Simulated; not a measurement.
# The cost of calculations on GePH

GePH has 3 atoms, and is taken here with a charge of +1 and with spin multiplicity 4, which need not be its ground state. A run at the CCSDT(Q)/cc-pVDZ level (50 basis functions) needed 14 s, on 1 thread of an Arm Neoverse V2. Every run below took under a minute.

Neighbour distances: Ge–P 2.32 Å, Ge–H 1.60 Å. Single points, computed with an electronic-structure code.

| Method | Basis | Energy (hartree) | Correlation energy (hartree) | Wall time | Hardware | Notes |
| --- | --- | --- | --- | --- | --- | --- |
| BLYP | cc-pVDZ (50 functions) | −2418.58347 | – | 4.7 s | 1 thread, Arm Neoverse V2 | unrestricted |
| PBE | cc-pVDZ (50 functions) | −2418.04486 | – | 3.0 s | 1 thread, Arm Neoverse V2 | unrestricted |
| r²SCAN | cc-pVDZ (50 functions) | −2418.47490 | – | 3.3 s | 1 thread, Arm Neoverse V2 | unrestricted |
| HF | cc-pVDZ (50 functions) | −2416.31607 | – | 1.2 s | 1 thread, Arm Neoverse V2 | unrestricted |
| B3LYP | cc-pVDZ (50 functions) | −2418.58113 | – | 2.0 s | 1 thread, Arm Neoverse V2 | unrestricted |
| PBE0 | cc-pVDZ (50 functions) | −2418.12490 | – | 2.1 s | 1 thread, Arm Neoverse V2 | unrestricted |
| ωB97M-V | cc-pVDZ (50 functions) | −2418.37765 | – | 11 s | 1 thread, Arm Neoverse V2 | unrestricted |
| B2PLYP | cc-pVDZ (50 functions) | −2417.97097 | – | 2.3 s | 1 thread, Arm Neoverse V2 | 19 frozen orbitals; unrestricted |
| MP2 | cc-pVDZ (50 functions) | −2434.29248 | −0.13027 | 1.2 s | 1 thread, Arm Neoverse V2 | 19 frozen orbitals; unrestricted; scalar-relativistic |
| RPA@PBE | cc-pVDZ (50 functions) | −2416.56819 | −0.28340 | 4.4 s | 1 thread, Arm Neoverse V2 | 19 frozen orbitals; unrestricted |
| CCSD(T) | cc-pVDZ (50 functions) | −2416.48796 | −0.17189 | 3.9 s | 1 thread, Arm Neoverse V2 | 19 frozen orbitals; unrestricted |
| CCSD(T) | def2-TZVPP (104 functions) | −2416.56202 | −0.21791 | 9.5 s | 1 × NVIDIA H100 + 2 threads, AMD EPYC 7R13 (Zen 3) | 19 frozen orbitals; restricted open-shell |
| CCSDT(Q) | cc-pVDZ (50 functions) | −2416.48978 | −0.17371 | 14 s | 1 thread, Arm Neoverse V2 | 19 frozen orbitals; unrestricted |

No ratio to PBE/cc-pVDZ is drawn for the higher levels, because of different hardware or settings or searches for a lower state. CCSDT(Q)/cc-pVDZ lies 1.82 millihartree below CCSD(T)/cc-pVDZ.

The CCSDT(Q)/cc-pVDZ run was launched with `dft run in.yaml --threads 1 --pin off --events-out ev --progress --plain --max-ram 2393MiB`.

Times are wall-clock times, each measured once on a shared host, where other jobs can slow it. Other jobs may have used the GPU too. The program was a development build of December 2026, and later builds may differ in speed. Unless noted, its times include a search for a lower state from other starts. Results belong to these settings; their convergence is not shown here.
